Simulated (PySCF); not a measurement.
# The cost of calculations on C3H3CeO6

C3H3CeO6 has 13 atoms, and is taken here with a charge of +1 and with spin multiplicity 1. A run at the B3LYP level (171 basis functions) needed 12 s in PySCF, on 4 threads of an Arm Neoverse V2, building on an earlier run. Every run below took under a minute.

Neighbour distances: Ce–O 2.24 to 2.33 Å, Ce–C 2.67 Å, C–O 1.25 to 1.28 Å, C–H 1.11 Å. Single points with forces, run with PySCF 2.14.0. Settings: Ce lcecp-2-SVP with ECP46, O def2-SVP, C def2-SVP, H def2-SVP (171 functions); density fitting; started from an earlier run. Each one ran with 4 threads of an Arm Neoverse V2.

| Method | Energy (hartree) | HOMO–LUMO gap (eV) | Wall time |
| --- | --- | --- | --- |
| TPSS | −605.69287 | 4.90 | 18 s |
| B3LYP | −605.59812 | 6.59 | 12 s |

No ratio is drawn from the two times, because of a start from an earlier run.

The B3LYP run was launched with `OMP_NUM_THREADS=4 python run.py`.

Times are wall-clock times, each measured once on a shared host, where other jobs can slow it. Results belong to these settings; their convergence is not shown here.
